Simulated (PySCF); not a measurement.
# C3H6NO at 2 levels of theory: results, times and hardware

C3H6NO has 11 atoms, and is taken here as neutral and with spin multiplicity 2. A run at the PBE0-D3(BJ)/ma-def2-TZVP level (211 basis functions) finished in 14 s in PySCF, on 1 thread of an AMD EPYC 7B13 (Zen 3). Every run below took under a minute.

Neighbour distances: C–O 1.24 Å, C–N 1.34 to 1.46 Å, C–H 1.10 to 1.12 Å. Single points, computed with PySCF 2.14.0 (with in-house routines). Settings: ma-def2-TZVP (211 functions); unrestricted; density fitting.
- PBE0-D3(BJ): 14 s on 1 thread of an AMD EPYC 7B13 (Zen 3); energy −247.64629 hartree, dipole 3.40 D
- ωB97X-D3(BJ): 24 s on 1 thread of an Arm Neoverse V2; energy −248.01289 hartree, dipole 3.42 D

No cost ratio is given, since the runs differ in hardware.

Times are wall-clock times, each measured once on a host shared with other jobs, which makes it rough. Results belong to these settings; their convergence is not shown here.
